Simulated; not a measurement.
# Nb3Si3 at 2 levels of theory: results, times and hardware

Nb3Si3 has 6 atoms, and is taken here with a charge of −1 and with spin multiplicity 1. A run at the PBE0-D4/def2-TZVPD level (249 basis functions) took 8.0 s, on 4 threads of an Arm Neoverse V2.

Neighbour distances: Nb–Nb 2.45 to 2.50 Å, Nb–Si 2.51 to 2.77 Å, Si–Si 2.38 Å. Single points, computed with an electronic-structure code. Settings: core potential. Each one ran with 4 threads of an Arm Neoverse V2.
- revPBE-D4 (def2-mTZVP, 165 functions; unrestricted; also forces): 33 s; energy −1039.45969 hartree
- PBE0-D4 (def2-TZVPD, 249 functions; no search from other starts): 8.0 s; energy −1039.05798 hartree, HOMO–LUMO gap 1.55 eV

No ratio is drawn from the two times, since the runs differ in settings.

The PBE0-D4/def2-TZVPD run was launched with `dft run in.yaml --threads 4 --pin off --events-out ev --progress --plain --max-ram 4787MiB`.

Times are wall-clock times, each measured once on a shared host, where other jobs can slow it. The times of the program are those of a development build of December 2026. Unless noted, its times include a search for a lower state from other starts. Results belong to these settings; their convergence is not shown here.
